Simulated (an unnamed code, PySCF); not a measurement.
What LDA and CCSD(T) cost for C2H9InO

C2H9InO (SMILES C[O+](C)[InH3-]) has 13 atoms, and is taken here as neutral and with spin multiplicity 1. A run at the CCSD(T)/def2-TZVPP level (269 basis functions) needed 2.9 min in the unnamed code, on 4 threads of an Intel Xeon Platinum 8488C (Sapphire Rapids).

Neighbour distances: In–O 2.39 Å, C–O 1.42 Å, In–H 1.73 to 1.74 Å, C–H 1.09 to 1.10 Å. Single points, run with the unnamed code. Settings: core potential. Each one ran with 4 threads of an Intel Xeon Platinum 8488C (Sapphire Rapids).

Method     Basis                       Energy (hartree)  Correlation energy (hartree)  HOMO–LUMO gap (eV)  Dipole (D)  Wall time  Notes
LDA        def2-TZVPP (269 functions)  −345.33921        –                             4.88                –           1.6 s
revPBE-D4  def2-TZVPP (269 functions)  −347.01926        –                             5.16                –           2.6 s
B97M-V     def2-TZVPP (269 functions)  −346.98746        –                             5.54                –           8.5 s
r²SCAN-D4  def2-TZVPP (269 functions)  −346.97970        –                             5.74                3.71        6.0 s      also forces
HSE06-D4   def2-TZVPP (269 functions)  −346.80655        –                             6.26                –           4.4 s
LC-ωPBE    def2-TZVPP (269 functions)  −346.94598        –                             11.55               –           2.6 s
PBE0-D4    def2-TZVPP (269 functions)  −346.81792        –                             7.01                –           2.5 s
PBE-QIDH   def2-TZVPP (269 functions)  −346.58821        –                             –                   –           5.5 s      7 frozen orbitals
MP2        def2-QZVPP (523 functions)  −346.21377        −1.14149                      –                   –           23 s       7 frozen orbitals
RPA@PBE    def2-TZVPP (269 functions)  −346.48024        −1.47577                      –                   –           5.5 s      7 frozen orbitals
CCSD(T)    def2-TZVPP (269 functions)  −346.04588        −0.98290                      –                   –           2.9 min    7 frozen orbitals

On like hardware and at like settings, PBE-QIDH/def2-TZVPP took about 3.4 times as long as LDA/def2-TZVPP, RPA@PBE/def2-TZVPP about 3.4 times and CCSD(T)/def2-TZVPP about 110 times. No ratio to LDA/def2-TZVPP is drawn for r²SCAN-D4/def2-TZVPP or MP2/def2-QZVPP, since the runs differ in settings.

Neighbour distances: In–O 2.39 Å, C–O 1.42 Å, In–H 1.73 to 1.74 Å, C–H 1.09 to 1.10 Å. Single points, run with PySCF 2.14.0. Each run used 1 thread of an Intel Xeon at 2.7 GHz.

Method   Basis                      Energy (hartree)  Correlation energy (hartree)  HOMO–LUMO gap (eV)  Dipole (D)  Notes
SVWN5    def2-TZVP (197 functions)  −345.34999        –                             4.89                3.67        core potential; also forces
TPSS     3-21G (76 functions)       −5872.88261       –                             5.71                4.32        also forces
HF       def2-SVP (113 functions)   −344.87748        –                             12.69               4.06        core potential; also forces
PBE0     def2-SVP (113 functions)   −346.62411        –                             7.15                3.89        core potential; also forces
MP2      STO-3G (51 functions)      −5836.93621       −0.17979                      –                   –           21 frozen orbitals; also forces
CCSD(T)  def2-SVP (113 functions)   −345.54048        −0.66300                      –                   –           7 frozen orbitals; core potential

The CCSD(T)/def2-TZVPP run was launched with:
    dft run in.yaml --threads 4 --pin off --events-out ev --progress --plain --max-ram 10444MiB

Times are wall-clock times, each measured once on a shared host, where other jobs can slow it. The unnamed code was a development build of December 2026, and later builds may differ in speed. Unless noted, its times include a search for a lower state from other starts. Results belong to these settings; their convergence is not shown here.
